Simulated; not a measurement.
# How long does CCSD(T) take for NiAl3?

NiAl3 has 4 atoms, and is taken here as neutral and with spin multiplicity 4, which need not be its ground state. A run at the CCSD(T)/def2-TZVP level (156 basis functions) took 4.4 min, on 2 threads of an Arm Neoverse V2, building on an earlier run.

Neighbour distances: Ni–Al 2.32 to 2.35 Å, Al–Al 2.57 to 2.93 Å. Single points, run with an electronic-structure code. Settings: def2-TZVP (156 functions); unrestricted; no search from other starts; started from an earlier run. Hardware for each run: 2 threads of an Arm Neoverse V2.

| Method | Energy (hartree) | Correlation energy (hartree) | Wall time | Notes |
| --- | --- | --- | --- | --- |
| PBE-D4 | −2234.99913 | – | 6.5 s |  |
| r²SCAN-D4 | −2235.51925 | – | 32 s |  |
| HF | −2232.49405 | – | 16 s |  |
| PBE0-D4 | −2235.02447 | – | 21 s |  |
| r²SCAN0-D4 | −2235.43368 | – | 42 s |  |
| ωB97X-V | −2235.27931 | – | 77 s |  |
| B2PLYP | −2235.02676 | – | 27 s | 20 frozen orbitals |
| RPA@PBE | −2233.62057 | −1.31203 | 11 s | 20 frozen orbitals |
| CCSD(T) | −2233.34234 | −0.84827 | 4.4 min | 20 frozen orbitals |

No ratio to PBE-D4 is drawn for the higher levels, because of different settings or a start from an earlier run. ⟨S²⟩ of the unrestricted determinant reaches 3.99, against 3.75 for a pure spin state. The T1 diagnostic reaches 0.057, so coupled cluster is less dependable here than usual.

The CCSD(T) run was launched with `dft run in.yaml --threads 2 --pin off --events-out ev --progress --plain --max-ram 4352MiB`.

Each time is the wall time of a single run on a shared host, where other jobs can slow it. The times of the program are those of a development build of December 2026. The results hold for the settings shown, and need not be converged.
